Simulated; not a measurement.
# The cost of calculations on InSiNH2F2

InSiNH2F2 has 7 atoms, and is taken here as neutral and with spin multiplicity 1. A run at the CCSD(T)/def2-SVP level (96 basis functions) needed 18 s, on 1 thread of an Arm Neoverse V2.

Neighbour distances include: In–Si 3.08 Å, In–F 2.48 Å, In–N 2.44 Å, Si–F 1.74 Å. Single points, run with an electronic-structure code. Settings: core potential. Hardware for each run: 1 thread of an Arm Neoverse V2.
- PBE0 (def2-TZVPD, 234 functions; also forces): 20 s; energy −735.18811 hartree, HOMO–LUMO gap 4.60 eV, dipole 4.04 D
- MP2 (def2-TZVPP, 213 functions; 12 frozen orbitals): 12 s; energy −734.02655 hartree, correlation energy −1.10313 hartree
- CCSD(T) (def2-SVP, 96 functions; 12 frozen orbitals): 18 s; energy −733.24808 hartree, correlation energy −0.75153 hartree

No ratio to PBE0/def2-TZVPD is drawn for MP2/def2-TZVPP or CCSD(T)/def2-SVP, since the runs differ in settings.

The CCSD(T)/def2-SVP run was launched with `dft run input.yaml --threads 1 --pin off --max-ram 2610MiB --events-out events.jsonl --progress --plain --runs-dir runs`.

Times are wall-clock times, each measured once on a shared host, where other jobs can slow it. The program was a development build of December 2026, and later builds may differ in speed. Unless noted, its times include a search for a lower state from other starts. The results hold for the settings shown, and need not be converged.
